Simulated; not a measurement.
# Rb2H3: results and run times by method

Rb2H3 has 5 atoms, and is taken here with a charge of +1 and with spin multiplicity 3, which need not be its ground state. A run at the PBE0-D4/def2-TZVP level (84 basis functions) needed 1.4 s, on 4 threads of an Arm Neoverse V1. Every run below took under ten seconds.

Neighbour distances: Rb–Rb 4.27 Å, Rb–H 2.62 to 3.10 Å, H–H 0.75 Å. Single points, computed with an electronic-structure code. Settings: def2-TZVP (84 functions); unrestricted; no search from other starts; core potential. Hardware for each run: 4 threads of an Arm Neoverse V1.

| Method | Energy (hartree) | Wall time | Notes |
| --- | --- | --- | --- |
| PBE-D4 | −49.67741 | 1.2 s | started from an earlier run |
| r²SCAN-D4 | −49.71493 | 2.9 s | started from an earlier run |
| PBE0-D4 | −49.68138 | 1.4 s |  |

No ratio to PBE-D4 is drawn for r²SCAN-D4 or PBE0-D4, because of different settings or a start from an earlier run.

The PBE0-D4 run was launched with `dft run in.yaml --threads 4 --pin off --events-out ev --progress --plain --max-ram 3916MiB`.

Times are wall-clock times, each measured once on a shared host, where other jobs can slow it. The program was a development build of December 2026, and later builds may differ in speed. The results hold for the settings shown, and need not be converged.
